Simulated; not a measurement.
CHS2Si: results and run times by method

CHS2Si (SMILES SC1=[Si]=[S+]1) has 5 atoms, and is taken here with a charge of +1 and with spin multiplicity 1. A run at the CCSD(T)/def2-TZVP level (148 basis functions) needed 51 s, on 1 thread of an Intel Xeon at 2.5 GHz (Skylake/Cascade Lake).

Neighbour distances: Si–S 2.23 Å, C–S 1.66 to 1.69 Å, Si–C 1.90 Å, S–H 1.37 Å. Single points, run with an electronic-structure code. Each one ran with 1 thread of an Intel Xeon at 2.5 GHz (Skylake/Cascade Lake).

Method   Basis                       Energy (hartree)  Correlation energy (hartree)  HOMO–LUMO gap (eV)  Wall time  Notes
PBE0     def2-TZVPD (181 functions)  −1123.87896       –                             4.83                15 s       also forces
CCSD(T)  def2-TZVP (148 functions)   −1122.83569       −0.64078                      –                   51 s       16 frozen orbitals

No cost ratio is given, since the runs differ in settings.

Another geometry was used too. Neighbour distances: Si–S 2.29 Å, C–S 1.68 to 1.69 Å, Si–C 1.92 Å, S–H 1.35 Å. Single point, run with an electronic-structure code. Settings: def2-SVP (73 functions); no search from other starts. r²SCAN-D4 took 3.3 s on 1 thread of an Intel Xeon at 2.5 GHz (Skylake/Cascade Lake). Result: energy −1123.79825 hartree.

The CCSD(T)/def2-TZVP run was launched with:
    dft run input.yaml --threads 1 --pin off --max-ram 2610MiB --events-out events.jsonl --progress --plain --runs-dir runs

Each time is the wall time of a single run on a host shared with other jobs, which makes it rough. The program was a development build of December 2026, and later builds may differ in speed. Unless noted, its times include a search for a lower state from other starts. Results belong to these settings; their convergence is not shown here.
